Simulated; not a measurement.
# CH6FNSn: results and run times by method

CH6FNSn (SMILES [CH3][Sn-]([NH3+])[F]) has 10 atoms, and is taken here as neutral and with spin multiplicity 3, which need not be its ground state. A run at the PBE0/def2-TZVPD level (224 basis functions) took 11 s, on 2 threads of an Arm Neoverse V2. Every run below took under a minute.

Neighbour distances include: Sn–F 2.02 Å, Sn–N 2.40 Å, Sn–C 2.21 Å, N–H 1.02 to 1.03 Å. Single point, run with an electronic-structure code. Settings: def2-TZVPD (224 functions); unrestricted; core potential. PBE0 took 11 s on 2 threads of an Arm Neoverse V2. Result: energy −410.43919 hartree.

Another geometry was used too. Neighbour distances include: Sn–F 2.09 Å, Sn–N 2.52 Å, Sn–C 2.28 Å, N–H 1.01 Å. Single point, computed with an electronic-structure code. Settings: def2-SVP (98 functions); unrestricted; no search from other starts; core potential. r²SCAN-D4 took 2.6 s on 2 threads of an Arm Neoverse V2. Result: energy −410.36851 hartree.

The PBE0/def2-TZVPD run was launched with `dft run input.yaml --threads 2 --pin off --max-ram 4350MiB --events-out events.jsonl --progress --plain --runs-dir runs`.

Each time is the wall time of a single run on a host shared with other jobs, which makes it rough. The program was a development build of December 2026, and later builds may differ in speed. Unless noted, its times include a search for a lower state from other starts. The results hold for the settings shown, and need not be converged.
